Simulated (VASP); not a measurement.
# Timings for Ho: LDA, B3LYP and more

The system is a crystal of composition Ho. A run at the B3LYP level (2 atoms, 5×5×3 k mesh) finished in 3.2 h in VASP, with 1 MPI rank on an Intel Xeon.

Cell: 2 atoms, space group P6_3/mmc, edges of 3.577, 3.577 and 5.616 Å, angles of 90°, 90° and 120°, 31.12 Å³ per atom. Single points with forces, stress and populations, computed with VASP 6.6.1. Settings: spin-polarised.
- LDA (plane waves to 520 eV with PAW (Ho); 13×13×7 mesh): 16 min with 1 MPI rank on an AMD EPYC (Zen 5); no gap, pressure −2.9 GPa, net moment 6.89 μB
- PBEsol (plane waves to 520 eV with PAW (Ho); 13×13×7 mesh): 12 min with 1 MPI rank on an AMD EPYC (Zen 5); no gap, pressure 0.2 GPa, net moment 7.32 μB
- r²SCAN (plane waves to 800 eV with PAW (Ho); 9×9×5 mesh): 25 min with 1 MPI rank on an Intel Xeon; no gap, pressure 3.3 GPa, net moment 8.16 μB

No ratio to LDA is drawn for r²SCAN, since the runs differ in hardware and settings. The time of r²SCAN includes a first step with PBE, which took 9.2 min.

Another cell: 2 atoms, space group P6_3/mmc, edges of 3.726, 3.726 and 6.032 Å, angles of 90°, 90° and 120°, 36.26 Å³ per atom. Single point with forces, stress and populations, run with VASP 6.6.1. Settings: plane waves to 520 eV with PAW (Ho); a 5×5×3 k mesh; spin-polarised. B3LYP took 3.2 h with 1 MPI rank on an Intel Xeon. Result: no gap, pressure 2.4 GPa, net moment 6.32 μB.

The time of B3LYP includes a first step with PBE, which took 55 s.

Each step of the B3LYP run was launched with `mpirun -np 1 vasp_std > vasp.out`.

Each time is the wall time of a single run on a host shared with other jobs, which makes it rough. Some runs may not have reached the lowest state. The results hold for the settings shown, and need not be converged.
